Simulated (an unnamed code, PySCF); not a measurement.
# Timings for SiBr: PBE, CCSD(T) and more

SiBr (SMILES [Si]Br) has 2 atoms, and is taken here as neutral and with spin multiplicity 4, which need not be its ground state.

Neighbour distances: Si–Br 2.34 Å. Single points, computed with the unnamed code. Settings: STO-3G (27 functions); unrestricted. Each run used 1 thread of an Arm Neoverse V1.

| Method | Energy (hartree) | Correlation energy (hartree) | Wall time | Notes |
| --- | --- | --- | --- | --- |
| BLYP | −2831.77978 | – | 2.8 s |  |
| PBE | −2831.34082 | – | 2.8 s |  |
| r²SCAN | −2832.01864 | – | 9.0 s |  |
| HF | −2830.14451 | – | 0.24 s |  |
| B3LYP | −2831.92874 | – | 1.9 s |  |
| HSE06 | −2831.60861 | – | 2.3 s |  |
| PBE0 | −2831.61432 | – | 1.8 s |  |
| B2PLYP | −2831.49233 | – | 2.2 s | 14 frozen orbitals |
| MP2 | −2830.15621 | −0.01170 | 0.26 s | 14 frozen orbitals |
| RPA@PBE | −2830.17963 | −0.04695 | 4.2 s | 14 frozen orbitals |
| CCSD(T) | −2830.16414 | −0.01963 | 0.40 s | 14 frozen orbitals |
| CCSDT | −2830.16425 | −0.01975 | 0.66 s | 14 frozen orbitals |
| CCSDT(Q) | −2830.16426 | −0.01975 | 0.97 s | 14 frozen orbitals |
| CCSDTQ | −2830.16425 | −0.01975 | 1.7 min | 14 frozen orbitals |
| full CI | −2830.16424 | – | 0.62 s | 14 frozen orbitals |

No ratio to PBE is drawn for the higher levels, because of different settings or searches for a lower state. CCSDTQ lies 0.11 millihartree below CCSD(T).

The geometry is the same as above. Single points, computed with PySCF 2.14.0. Settings: def2-TZVPPD (105 functions); unrestricted. Hardware for each run: 1 thread of an Arm Neoverse V1.

| Method | Energy (hartree) | Correlation energy (hartree) | Dipole (D) | Notes |
| --- | --- | --- | --- | --- |
| PBE | −2862.98830 | – | 0.43 |  |
| r²SCAN | −2863.48397 | – | 0.85 |  |
| PBE0 | −2863.10266 | – | 0.66 |  |
| B2PLYP | −2863.01282 | – | – | 14 frozen orbitals |
| CCSD(T) | −2861.62254 | −0.35263 | – | 14 frozen orbitals |

Another geometry was used too. Neighbour distances: Si–Br 2.23 Å. Single points, run with the unnamed code. Each run used 1 thread of an Arm Neoverse V1.

| Method | Basis | Energy (hartree) | Wall time | Notes |
| --- | --- | --- | --- | --- |
| PBE | cc-pVDZ (45 functions) | −2862.95320 | 2.8 s | unrestricted |
| SC-NEVPT2(5,7) | def2-mTZVP (58 functions) | −2861.42493 | 18 s | frozen core; restricted open-shell |

No ratio is drawn from the two times, since the runs differ in settings.

The CCSD(T)/def2-TZVPPD run was launched with `OMP_NUM_THREADS=1 python calc.py`.

Times are wall-clock times, each measured once on a host shared with other jobs, which makes it rough. The unnamed code was a development build of December 2026, and later builds may differ in speed. Unless noted, its times include a search for a lower state from other starts. Results belong to these settings; their convergence is not shown here.
